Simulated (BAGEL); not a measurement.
# The cost of calculations on C2H4FO

C2H4FO (SMILES CO[CH-]F) has 8 atoms, and is taken here with a charge of −1 and with spin multiplicity 1. A run at the B3LYP/cc-pVDZ level (76 basis functions) finished in 12 s in BAGEL, on 1 thread of an Intel Xeon Platinum 8259CL (Cascade Lake).

Neighbour distances: C–F 1.51 Å, C–O 1.38 to 1.48 Å, C–H 1.10 to 1.13 Å. Single points, computed with BAGEL 1.2.2. Settings: cc-pVDZ (76 functions); density fitting with qzvpp-jkfit. Each one ran with 1 thread of an Intel Xeon Platinum 8259CL (Cascade Lake).

| Method | Energy (hartree) | HOMO–LUMO gap (eV) | Wall time |
| --- | --- | --- | --- |
| HF | −252.25812 | 11.68 | 1.6 s |
| B3LYP | −253.60164 | 4.57 | 12 s |
| PBE0 | −253.32839 | 5.17 | 11 s |

No ratio to HF is drawn for B3LYP or PBE0, because of a very short run. The highest filled level lies above zero in at least one run, where the extra charge is then held only by the finite basis.

The B3LYP run was launched with `BAGEL_NUM_THREADS=1 BAGEL dft.json > dft.out`.

Each time is the wall time of a single run on a shared host, where other jobs can slow it. The results hold for the settings shown, and need not be converged.
